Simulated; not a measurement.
GaAlH3OCl at 2 levels of theory: results, times and hardware

GaAlH3OCl has 7 atoms, and is taken here with a charge of +1 and with spin multiplicity 2. A run at the r²SCAN-D4/def2-SVP level (97 basis functions) needed 3.3 s, on 2 threads of an Arm Neoverse V2. Every run below took under ten seconds.

Neighbour distances include: Ga–Cl 2.53 Å, Ga–O 1.87 Å, Al–O 1.65 Å, Cl–H 1.28 Å. Single points, run with an electronic-structure code. Settings: unrestricted. Each run used 2 threads of an Arm Neoverse V2.

Method     Basis                    Energy (hartree)  Wall time  Notes
r²SCAN-D4  def2-SVP (97 functions)  −2703.63028       3.3 s      no search from other starts
HF         STO-3G (44 functions)    −2670.01278       3.9 s

No cost ratio is given, since the runs differ in settings. ⟨S²⟩ of the unrestricted determinant reaches 1.47, against 0.75 for a pure spin state.

The r²SCAN-D4/def2-SVP run was launched with:
    dft run input.yaml --threads 2 --pin off --max-ram 4350MiB --events-out events.jsonl --progress --plain --runs-dir runs

Times are wall-clock times, each measured once on a shared host, where other jobs can slow it. The program was a development build of December 2026, and later builds may differ in speed. Unless noted, its times include a search for a lower state from other starts. Results belong to these settings; their convergence is not shown here.
